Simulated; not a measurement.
# How long does r²SCAN take for BF3?

BF3 has 4 atoms, and is taken here as neutral and with spin multiplicity 1. A run at the r²SCAN-D4/def2-SVP level (56 basis functions) took 2.1 s, on 1 thread of an Arm Neoverse V1.

Neighbour distances: B–F 1.27 to 1.29 Å. No bond of normal length joins BF2 and F, which come within 2.08 Å. Single points, computed with an electronic-structure code. Each run used 1 thread of an Arm Neoverse V1.
- r²SCAN-D4 (def2-SVP, 56 functions; no search from other starts): 2.1 s; energy −323.87705 hartree
- HF (STO-3G, 20 functions): 0.17 s; energy −318.20070 hartree

No ratio is drawn from the two times, since the runs differ in settings.

The r²SCAN-D4/def2-SVP run was launched with `dft run input.yaml --threads 1 --pin off --max-ram 2610MiB --events-out events.jsonl --progress --plain --runs-dir runs`.

Times are wall-clock times, each measured once on a host shared with other jobs, which makes it rough. The program was a development build of December 2026, and later builds may differ in speed. Unless noted, its times include a search for a lower state from other starts. The results hold for the settings shown, and need not be converged.
